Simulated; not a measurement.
# NaGePNH5: results and run times by method

NaGePNH5 has 9 atoms, and is taken here as neutral and with spin multiplicity 1. A run at the r²SCAN-D4/def2-SVP level (104 basis functions) needed 3.9 s, on 2 threads of an Intel Xeon at 2.5 GHz (Skylake/Cascade Lake). Every run below took under ten seconds.

Neighbour distances include: Ge–P 2.29 Å, Na–Ge 2.71 Å, Na–P 2.89 Å, P–N 1.59 Å. Single points, computed with an electronic-structure code. Each run used 2 threads of an Intel Xeon at 2.5 GHz (Skylake/Cascade Lake).

| Method | Basis | Energy (hartree) | Wall time | Notes |
| --- | --- | --- | --- | --- |
| r²SCAN-D4 | def2-SVP (104 functions) | −2637.85163 | 3.9 s | no search from other starts |
| HF | STO-3G (46 functions) | −2605.12399 | 0.59 s |  |

No cost ratio is given, since the runs differ in settings.

The r²SCAN-D4/def2-SVP run was launched with `dft run input.yaml --threads 2 --pin off --max-ram 4350MiB --events-out events.jsonl --progress --plain --runs-dir runs`.

Times are wall-clock times, each measured once on a host shared with other jobs, which makes it rough. The times of the program are those of a development build of December 2026. Unless noted, its times include a search for a lower state from other starts. The results hold for the settings shown, and need not be converged.
